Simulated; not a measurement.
# LaCoSi at 2 levels of theory: results, times and hardware

The system is a periodic cell of composition LaCoSi. A run at the r²SCAN level (24 atoms, 3×3×3 k mesh) needed 39 s, on 8 threads of an Arm Neoverse V2.

Cell: 24 atoms, space group P4/nmm, edges of 8.113, 8.113 and 9.306 Å, angles of 115.8°, 115.8° and 90°, 20.09 Å³ per atom. Single point with forces, stress and populations, computed with an electronic-structure code. Settings: plane waves to 420 eV with PAW; a 4×4×4 k mesh; spin-polarised. PBE took 48 s on 8 threads of an Arm Neoverse V1. Result: no gap, pressure 0.0 GPa, largest force 0.023 eV/Å, net moment 2.51 μB.

Another cell: 24 atoms, space group P4/nmm, edges of 8.113, 8.113 and 9.317 Å, angles of 115.8°, 115.8° and 90°, 20.13 Å³ per atom. Single point with forces, stress and populations, computed with an electronic-structure code. Settings: plane waves to 500 eV with PAW; a 3×3×3 k mesh; spin-polarised. r²SCAN took 39 s on 8 threads of an Arm Neoverse V2. Result: no gap, pressure 0.0 GPa, largest force 0.056 eV/Å, net moment 2.47 μB.

The r²SCAN run was launched with `dft run input.yaml --threads 8 --pin off --max-ram 14336MiB --backend cpu --events-out ev --progress --plain --runs-dir out`.

Each time is the wall time of a single run on a host shared with other jobs, which makes it rough. The times of the program are those of a development build of December 2026. Some runs may not have reached the lowest state. Results belong to these settings; their convergence is not shown here.
